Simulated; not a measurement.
# Timings for NiNH13O5: PBE, B2PLYP and more

NiNH13O5 has 20 atoms, and is taken here with a charge of +1 and with spin multiplicity 2. A run at the B2PLYP/def2-TZVP level (309 basis functions) needed 9.0 s, on one NVIDIA H100 GPU and 2 threads of an AMD EPYC 7R13 (Zen 3), building on an earlier run. Every run below took under a minute.

Neighbour distances: Ni–O 2.07 to 2.08 Å, Ni–N 2.07 Å, O–H 0.97 Å, N–H 1.03 Å. Single points, computed with an electronic-structure code. Settings: def2-TZVP (309 functions); unrestricted; no search from other starts. Each one ran with one NVIDIA H100 GPU and 2 threads of an AMD EPYC 7R13 (Zen 3).
- PBE-D4 (started from an earlier run): 3.8 s; energy −1946.36906 hartree
- B97M-V (started from an earlier run): 17 s; energy −1946.62407 hartree
- r²SCAN-D4 (started from an earlier run): 4.8 s; energy −1946.84938 hartree
- HSE06-D4 (started from an earlier run): 9.5 s; energy −1946.34370 hartree
- PBE0-D4: 5.5 s; energy −1946.36970 hartree
- B2PLYP (11 frozen orbitals; started from an earlier run): 9.0 s; energy −1946.54748 hartree

No ratio to PBE-D4 is drawn for the higher levels, because of different settings or a start from an earlier run. ⟨S²⟩ of the unrestricted determinant reaches 1.15, against 0.75 for a pure spin state. A busy host probably lengthened the run of B2PLYP.

The B2PLYP run was launched with `dft run in.yaml --threads 2 --pin off --events-out ev --progress --plain --max-ram 22528MiB --backend cuda --devices 0, --max-vram 18GiB`.

Each time is the wall time of a single run on a shared host, where other jobs can slow it. Other jobs may have used the GPU too. The times of the program are those of a development build of December 2026. The results hold for the settings shown, and need not be converged.
